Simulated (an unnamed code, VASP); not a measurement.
# Timings for AlSi12O24: PBE, HSE06 and more

The system is a supercell of composition AlSi12O24. A run at the HSE06 level (37 atoms, 1×1×1 shifted k mesh) needed 30 s in the unnamed code, on 8 threads of an Intel Xeon Platinum 8559C (Emerald Rapids).

Cell: 37 atoms, edges of 7.454, 7.454 and 10.042 Å, angles of 70.3°, 70.3° and 71.4°, 13.00 Å³ per atom. Single points with forces, run with the unnamed code. Settings: spin-polarised; total moment held. Each run used 8 threads of an Intel Xeon Platinum 8559C (Emerald Rapids).

| Method | Basis | k mesh | Gap (eV) | Largest force (eV/Å) | Net moment (μB) | Wall time |
| --- | --- | --- | --- | --- | --- | --- |
| LDA | PAW (an earlier set), 420 eV | 1×1×1 shifted | 0.64 | 0.519 | 1.00 | 2.8 s |
| PBE | PAW (an earlier set), 420 eV | 2×2×2 shifted | 0.96 | 0.041 | 1.00 | 8.4 s |
| r²SCAN | PAW (an earlier set), 500 eV | 1×1×1 shifted | 1.55 | 0.480 | 1.00 | 7.6 s |
| HSE06 | PAW (an earlier set), 420 eV | 1×1×1 shifted | 2.02 | 0.615 | 1.00 | 30 s |

No ratio to PBE is drawn for r²SCAN or HSE06, since the runs differ in settings. The gap is 1.38 eV wider with HSE06 than with LDA.

Cell: 37 atoms, edges of 7.454, 7.454 and 10.042 Å, angles of 70.3°, 70.3° and 71.4°, 13.00 Å³ per atom. Its atoms' positions may differ from those above. Single points with forces, stress and populations, run with VASP 6.6.1. Settings: plane waves to 520 eV with PAW (Al, O, Si); a 1×1×1 k mesh; spin-polarised; total moment held.

| Method | Pressure (GPa) | Largest force (eV/Å) | Net moment (μB) | Hardware | Notes |
| --- | --- | --- | --- | --- | --- |
| PBE | 1.8 | 0.061 | 1.00 | 1 MPI rank, Intel Xeon |  |
| PBE0 | −4.0 | 0.493 | 1.00 | 1 × NVIDIA H100 + 1 MPI rank, AMD EPYC 7R13 (Zen 3) | PRECFOCK = Fast |

The HSE06 run was launched with `dft run input.yaml --threads 8 --pin off --max-ram 19783MiB --backend cpu --events-out ev --progress --plain --runs-dir out`.

Times are wall-clock times, each measured once on a shared host, where other jobs can slow it. The unnamed code was a development build of December 2026, and later builds may differ in speed. With spin, its times can include a search for a lower state. Gaps lie between the cell's highest filled and lowest empty level on the k mesh. The 1×1×1 mesh is coarse, and a denser one would cost more. The results hold for the settings shown, and need not be converged.
